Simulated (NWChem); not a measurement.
# How long does B3LYP take for C3H8SSi?

C3H8SSi (SMILES CC(C)[Si]S) has 13 atoms, and is taken here as neutral and with spin multiplicity 1. A run at the B3LYP/6-31G* level (99 basis functions) needed 38 s in NWChem, on 1 thread of an Intel Xeon Platinum 8375C (Ice Lake).

Neighbour distances include: Si–S 2.14 Å, Si–C 1.92 Å, C–C 1.53 Å, S–H 1.35 Å. Single points with forces, computed with NWChem 7.3.0. Each one ran with 1 thread of an Intel Xeon Platinum 8375C (Ice Lake).
- HF (3-21G, 69 functions): 6.9 s; energy −800.56729 hartree, HOMO–LUMO gap 9.82 eV, dipole 3.45 D
- B3LYP (6-31G*, 99 functions; Cartesian functions): 38 s; energy −806.80955 hartree, dipole 2.51 D

No ratio is drawn from the two times, since the runs differ in settings.

The B3LYP/6-31G* run was launched with `nwchem test.nw > test.out`.

Times are wall-clock times, each measured once on a host shared with other jobs, which makes it rough. The results hold for the settings shown, and need not be converged.
